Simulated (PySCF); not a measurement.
# C5H9OP at 2 levels of theory: results, times and hardware

C5H9OP (SMILES C=C(C)P=COC) has 16 atoms, and is taken here as neutral and with spin multiplicity 1. An NMR calculation at the PBE0/pcSseg-1 level (171 basis functions) took 32 s in PySCF, on 1 thread of an Intel Xeon Platinum 8488C (Sapphire Rapids).

Neighbour distances: C–P 1.68 to 1.83 Å, C–O 1.36 to 1.41 Å, C–C 1.33 to 1.50 Å, C–H 1.08 to 1.10 Å. NMR calculations, run with PySCF 2.14.0 (with in-house routines). Settings: pcSseg-1 (171 functions); density fitting. Hardware for each run: 1 thread of an Intel Xeon Platinum 8488C (Sapphire Rapids).

| Method | Mean C shielding (ppm) | Mean H shielding (ppm) | HOMO–LUMO gap (eV) | Wall time | Notes |
| --- | --- | --- | --- | --- | --- |
| B97-D | 67.6 | 27.54 | 3.06 | 29 s |  |
| PBE0 | 68.4 | 27.40 | 4.80 | 32 s | also field gradients, a triplet excitation and fields on a grid |

No ratio is drawn from the two times, since the runs differ in settings.

Each time is the wall time of a single run on a host shared with other jobs, which makes it rough. The results hold for the settings shown, and need not be converged.
